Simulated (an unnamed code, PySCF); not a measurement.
# Timings for C4H8BNO: r²SCAN, CCSD(T) and more

C4H8BNO (SMILES C=CC=COBN) has 15 atoms, and is taken here as neutral and with spin multiplicity 1. A run at the CCSD(T)/def2-SVP level (138 basis functions) finished in 19 s in the unnamed code, on 4 threads of an Arm Neoverse V2.

Neighbour distances include: C–O 1.36 Å, B–O 1.38 Å, C–C 1.34 to 1.45 Å, B–N 1.40 Å. Single points, computed with the unnamed code. Hardware for each run: 4 threads of an Arm Neoverse V2.
- MP2 (def2-TZVPP, 329 functions; 7 frozen orbitals): 5.7 s; energy −311.48697 hartree, correlation energy −1.18396 hartree
- CCSD(T) (def2-SVP, 138 functions; 7 frozen orbitals): 19 s; energy −311.00647 hartree, correlation energy −1.05780 hartree

No ratio is drawn from the two times, since the runs differ in settings.

Another geometry was used too. Neighbour distances include: C–O 1.34 Å, B–O 1.37 Å, C–C 1.33 to 1.44 Å, B–N 1.39 Å. NMR calculation with field gradients, computed with PySCF 2.14.0 (with in-house routines). Settings: pcSseg-1 (159 functions); density fitting; PBE0. Result: mean C shielding 52.3 ppm, mean H shielding 26.61 ppm, HOMO–LUMO gap 5.67 eV.

Another geometry was used too. Neighbour distances include: C–O 1.35 Å, B–O 1.36 Å, C–C 1.33 to 1.44 Å, B–N 1.40 Å. Single point, run with the unnamed code. Settings: def2-SVP (138 functions); no search from other starts. r²SCAN-D4 took 1.2 s on 4 threads of an Arm Neoverse V2. Result: energy −311.69437 hartree.

The CCSD(T)/def2-SVP run was launched with `dft run input.yaml --threads 4 --pin off --max-ram 7830MiB --events-out events.jsonl --progress --plain --runs-dir runs`.

Times are wall-clock times, each measured once on a host shared with other jobs, which makes it rough. The unnamed code was a development build of December 2026, and later builds may differ in speed. Unless noted, its times include a search for a lower state from other starts. Results belong to these settings; their convergence is not shown here.
